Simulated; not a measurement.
Timings for CH6InNO: HF and r²SCAN

CH6InNO (SMILES NC=[O+][InH3-]) has 10 atoms, and is taken here as neutral and with spin multiplicity 1. A run at the r²SCAN-D4/def2-SVP level (98 basis functions) took 1.5 s, on 2 threads of an Arm Neoverse V2. Every run below took under ten seconds.

Neighbour distances include: In–O 2.31 Å, C–O 1.22 Å, C–N 1.32 Å, In–H 1.68 to 1.71 Å. Single points, run with an electronic-structure code. Hardware for each run: 2 threads of an Arm Neoverse V2.

Method     Basis                    Energy (hartree)  Wall time  Notes
r²SCAN-D4  def2-SVP (98 functions)  −361.65229        1.5 s      no search from other starts; core potential
HF         STO-3G (48 functions)    −5851.31844       0.34 s

No ratio is drawn from the two times, since the runs differ in settings.

The r²SCAN-D4/def2-SVP run was launched with:
    dft run input.yaml --threads 2 --pin off --max-ram 4350MiB --events-out events.jsonl --progress --plain --runs-dir runs

Each time is the wall time of a single run on a shared host, where other jobs can slow it. The times of the program are those of a development build of December 2026. Unless noted, its times include a search for a lower state from other starts. The results hold for the settings shown, and need not be converged.
